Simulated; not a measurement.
# The cost of calculations on CH10O2Si3

CH10O2Si3 (SMILES C[SiH2]O[SiH](O)[SiH3]) has 16 atoms, and is taken here as neutral and with spin multiplicity 1. A geometry optimisation at the B3LYP-D4/STO-3G level (52 basis functions) took 1.7 min, on 1 thread of an Intel Xeon Platinum 8259CL (Cascade Lake). Every run below took under five minutes.

Neighbour distances at the start include: Si–Si 2.33 Å, Si–O 1.65 to 1.73 Å, Si–C 1.85 Å, Si–H 1.45 to 1.50 Å. Geometry optimisations, computed with an electronic-structure code. Settings: STO-3G (52 functions).
- B3LYP-D4: 1.7 min on 1 thread of an Intel Xeon Platinum 8259CL (Cascade Lake); energy −1050.51947 hartree, dipole 1.16 D
- PBE0: 91 s on 1 thread of an Intel Xeon at 2.7 GHz; energy −1049.94466 hartree, dipole 1.20 D

No cost ratio is given, since the runs differ in hardware and settings.

The B3LYP-D4 run was launched with `dft run input.yaml --threads 1 --pin off --max-ram 2048MiB --backend cpu --events-out ev --progress --plain --runs-dir out`.

Each time is the wall time of a single run on a shared host, where other jobs can slow it. The times of the program are those of a development build of December 2026. Unless noted, its times include a search for a lower state from other starts. The results hold for the settings shown, and need not be converged.
